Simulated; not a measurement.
# SiNH3ICl: results and run times by method

SiNH3ICl (SMILES [NH3+][Si-](Cl)I) has 7 atoms, and is taken here as neutral and with spin multiplicity 1. A run at the CCSD(T)/def2-SVP level (91 basis functions) finished in 29 s, on 1 thread of an AMD EPYC (Zen 3).

Neighbour distances: Si–I 2.61 Å, Si–Cl 2.16 Å, Si–N 2.09 Å, N–H 1.02 to 1.03 Å. Single points, run with an electronic-structure code. Settings: core potential. Each run used 1 thread of an AMD EPYC (Zen 3).
- PBE0 (def2-TZVPD, 212 functions; also forces): 43 s; energy −1103.77610 hartree, HOMO–LUMO gap 5.27 eV, dipole 5.52 D
- MP2 (def2-TZVPP, 207 functions; 15 frozen orbitals): 27 s; energy −1102.44780 hartree, correlation energy −1.02363 hartree
- CCSD(T) (def2-SVP, 91 functions; 15 frozen orbitals): 29 s; energy −1101.66162 hartree, correlation energy −0.57493 hartree

No ratio to PBE0/def2-TZVPD is drawn for MP2/def2-TZVPP or CCSD(T)/def2-SVP, since the runs differ in settings.

Another geometry was used too. Neighbour distances: Si–I 2.52 Å, Si–Cl 2.10 Å, Si–N 2.18 Å, N–H 1.01 to 1.02 Å. Single point, run with an electronic-structure code. Settings: def2-SVP (91 functions); no search from other starts; core potential. r²SCAN-D4 took 6.3 s on 1 thread of an AMD EPYC (Zen 3). Result: energy −1103.78947 hartree.

The CCSD(T)/def2-SVP run was launched with `dft run input.yaml --threads 1 --pin off --max-ram 2610MiB --events-out events.jsonl --progress --plain --runs-dir runs`.

Each time is the wall time of a single run on a shared host, where other jobs can slow it. The program was a development build of December 2026, and later builds may differ in speed. Unless noted, its times include a search for a lower state from other starts. The results hold for the settings shown, and need not be converged.
